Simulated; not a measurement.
How long does r²SCAN take for C5H6F3P?

C5H6F3P (SMILES FC(F)=C(F)P1CCC1) has 15 atoms, and is taken here as neutral and with spin multiplicity 1. A run at the r²SCAN-D4/def2-SVP level (160 basis functions) finished in 2.0 s, on 4 threads of an Arm Neoverse V2.

Neighbour distances: C–P 1.84 to 1.88 Å, C–F 1.32 to 1.35 Å, C–C 1.33 to 1.54 Å, C–H 1.09 Å. Single points, run with an electronic-structure code. Each run used 4 threads of an Arm Neoverse V2.

Method     Basis                     Energy (hartree)  Wall time  Notes
r²SCAN-D4  def2-SVP (160 functions)  −834.21126        2.0 s      no search from other starts
HF         STO-3G (55 functions)     −821.52641        0.22 s

No cost ratio is given, since the runs differ in settings.

The r²SCAN-D4/def2-SVP run was launched with:
    dft run input.yaml --threads 4 --pin off --max-ram 7830MiB --events-out events.jsonl --progress --plain --runs-dir runs

Times are wall-clock times, each measured once on a shared host, where other jobs can slow it. The program was a development build of December 2026, and later builds may differ in speed. Unless noted, its times include a search for a lower state from other starts. Results belong to these settings; their convergence is not shown here.
